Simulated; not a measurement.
# What PBE and PBE0 cost for C2H10BN

C2H10BN has 14 atoms, and is taken here with a charge of +1 and with spin multiplicity 2. A run at the PBE0-D4/def2-TZVP level (184 basis functions) finished in 7.0 s, on 4 threads of an Arm Neoverse V1, building on an earlier run. Every run below took under ten seconds.

Neighbour distances include: C–N 1.47 Å, B–N 1.63 Å, N–H 1.02 Å, C–H 1.10 Å. Single points, run with an electronic-structure code. Settings: def2-TZVP (184 functions); unrestricted; no search from other starts; started from an earlier run. Each run used 4 threads of an Arm Neoverse V1.
- PBE-D4: 3.1 s; energy −161.28546 hartree
- r²SCAN-D4: 6.0 s; energy −161.41020 hartree
- PBE0-D4: 7.0 s; energy −161.31069 hartree

No ratio to PBE-D4 is drawn for r²SCAN-D4 or PBE0-D4, because of a start from an earlier run.

The PBE0-D4 run was launched with `dft run in.yaml --threads 4 --pin off --events-out ev --progress --plain --max-ram 3916MiB`.

Each time is the wall time of a single run on a shared host, where other jobs can slow it. The program was a development build of December 2026, and later builds may differ in speed. The results hold for the settings shown, and need not be converged.
